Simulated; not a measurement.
# Pb2F5 at 8 levels of theory: results, times and hardware

Pb2F5 has 7 atoms, and is taken here with a charge of −1 and with spin multiplicity 1. A run at the CCSD(T)/def2-SVPD level (179 basis functions) finished in 2.8 min, on 4 threads of an Arm Neoverse V2, building on an earlier run.

Neighbour distances: Pb–Pb 3.47 Å, Pb–F 2.16 to 2.28 Å. Single points, run with an electronic-structure code. Settings: no search from other starts; core potential; started from an earlier run. Each run used 4 threads of an Arm Neoverse V2.

| Method | Basis | Energy (hartree) | Correlation energy (hartree) | HOMO–LUMO gap (eV) | Wall time | Notes |
| --- | --- | --- | --- | --- | --- | --- |
| PBE-D4 | def2-TZVPD (312 functions) | −885.15379 | – | 4.42 | 4.7 s | also forces |
| revPBE-D4 | def2-TZVPD (312 functions) | −885.54648 | – | 4.43 | 3.7 s |  |
| r²SCAN-D4 | def2-TZVPD (312 functions) | −885.52451 | – | 5.03 | 7.0 s |  |
| HSE06-D4 | def2-TZVPD (312 functions) | −885.03351 | – | 5.67 | 7.5 s |  |
| LC-ωPBE | def2-TZVPD (312 functions) | −885.32241 | – | 10.36 | 4.9 s |  |
| PBE0-D4 | def2-TZVPD (312 functions) | −885.05624 | – | 6.41 | 8.0 s |  |
| MP2 | def2-TZVPD (312 functions) | −883.48988 | −2.12791 | – | 11 s | 13 frozen orbitals |
| CCSD(T) | def2-SVPD (179 functions) | −882.05888 | −1.29366 | – | 2.8 min | 13 frozen orbitals |

No ratio to PBE-D4/def2-TZVPD is drawn for the higher levels, since the runs differ in settings.

The CCSD(T)/def2-SVPD run was launched with `dft run in.yaml --threads 4 --pin off --events-out ev --progress --plain --max-ram 4787MiB`.

Each time is the wall time of a single run on a shared host, where other jobs can slow it. The program was a development build of December 2026, and later builds may differ in speed. The results hold for the settings shown, and need not be converged.
